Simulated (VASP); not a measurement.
# TiH5 at 2 levels of theory: results, times and hardware

The system is a periodic cell of composition TiH5. A run at the r²SCAN level (6 atoms, 12×12×6 k mesh) finished in 9.7 min in VASP, with 1 MPI rank on an Intel Xeon.

Cell: 6 atoms, space group P1, edges of 3.071, 3.071 and 6.024 Å, angles of 92.2°, 100.8° and 120.1°, 7.94 Å³ per atom. Single points with forces and stress, run with VASP 6.6.1. Settings: a 12×12×6 k mesh; no spin polarisation.

| Method | Basis | Gap (eV) | Pressure (GPa) | Largest force (eV/Å) | Wall time | Hardware |
| --- | --- | --- | --- | --- | --- | --- |
| PBE | PAW (H, Ti_sv), 520 eV | none | −0.1 | 0.006 | 7.2 min | 1 MPI rank, Intel Xeon Platinum 8259CL (Cascade Lake) |
| r²SCAN | PAW (H, Ti_sv), 550 eV | none | −1.0 | 0.279 | 9.7 min | 1 MPI rank, Intel Xeon |

No cost ratio is given, since the runs differ in hardware and settings. The time of r²SCAN includes a first step with PBE, which took 2.8 min.

Each step of the r²SCAN run was launched with `mpirun -np 1 vasp_std > vasp.out`.

Times are wall-clock times, each measured once on a shared host, where other jobs can slow it. The results hold for the settings shown, and need not be converged.
